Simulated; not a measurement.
# Timings for CH6B2O: PBE, CCSD(T) and more

CH6B2O has 10 atoms, and is taken here as neutral and with spin multiplicity 1. A run at the CCSD(T)/def2-TZVPP level (208 basis functions) finished in 45 s, on 2 threads of an Intel Xeon Platinum 8581C (Emerald Rapids). Every run below took under a minute.

Neighbour distances include: C–O 1.41 Å, B–O 1.35 Å, B–B 1.67 Å, C–H 1.09 Å. Single points, computed with an electronic-structure code. Settings: def2-TZVPP (208 functions). Each run used 2 threads of an Intel Xeon Platinum 8581C (Emerald Rapids).
- PBE-D4: 1.4 s; energy −166.45486 hartree
- r²SCAN-D4: 2.2 s; energy −166.58093 hartree
- B3LYP-D4: 1.8 s; energy −166.71199 hartree
- PBE0-D4: 1.8 s; energy −166.47861 hartree, HOMO–LUMO gap 6.11 eV
- ωB97M-V: 5.5 s; energy −166.60124 hartree
- CCSD(T) (4 frozen orbitals): 45 s; energy −166.32431 hartree, correlation energy −0.67374 hartree

On like hardware and at like settings, r²SCAN-D4 took about 1.5 times as long as PBE-D4, ωB97M-V about 3.8 times and CCSD(T) about 31 times.

The CCSD(T) run was launched with `dft run in.yaml --threads 2 --pin off --events-out ev --progress --plain --max-ram 4352MiB`.

Each time is the wall time of a single run on a host shared with other jobs, which makes it rough. The program was a development build of December 2026, and later builds may differ in speed. Unless noted, its times include a search for a lower state from other starts. Results belong to these settings; their convergence is not shown here.
